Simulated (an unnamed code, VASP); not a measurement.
# Na32H31: PBEsol and HSE06

The system is a supercell of composition Na32H31. A run at the HSE06 level (63 atoms, 1×1×1 shifted k mesh) finished in 33 s in the unnamed code, on one NVIDIA H100 GPU and 2 threads of an AMD EPYC 7R13 (Zen 3).

Cell: 63 atoms, edges of 9.586 Å, angles of 90°, 13.98 Å³ per atom. Single point with forces, populations, fields on a grid and analysis of states, computed with the unnamed code. Settings: plane waves to 420 eV with PAW; a 1×1×1 shifted k mesh; spin-polarised; symmetry off. HSE06 took 33 s on one NVIDIA H100 GPU and 2 threads of an AMD EPYC 7R13 (Zen 3). Result: largest force 0.008 eV/Å.

At one k point in this cell, the results of HSE06 may be off.

Starting cell: 63 atoms, edges of 9.586 Å, angles of 90°, 13.98 Å³ per atom. Its atoms' positions may differ from those above. Relaxation of the atoms, run with VASP 6.6.1. Further output: populations. Settings: plane waves to 450 eV with PAW (H, Na_pv); a 1×1×1 shifted k mesh; spin-polarised; symmetry off; PBEsol. Result: gap 1.05 eV, net moment 1.00 μB.

The HSE06 run was launched with `dft run in.yaml --threads 2 --pin off --max-ram 30400MiB --runs-dir r --events-out ev --progress --plain --backend cuda --devices 0, --max-vram 18GiB`.

Each time is the wall time of a single run on a shared host, where other jobs can slow it. Other jobs may have used the GPU too. The unnamed code was a development build of December 2026, and later builds may differ in speed. With spin, its times can include a search for a lower state. Gaps lie between the cell's highest filled and lowest empty level on the k mesh. The results hold for the settings shown, and need not be converged.
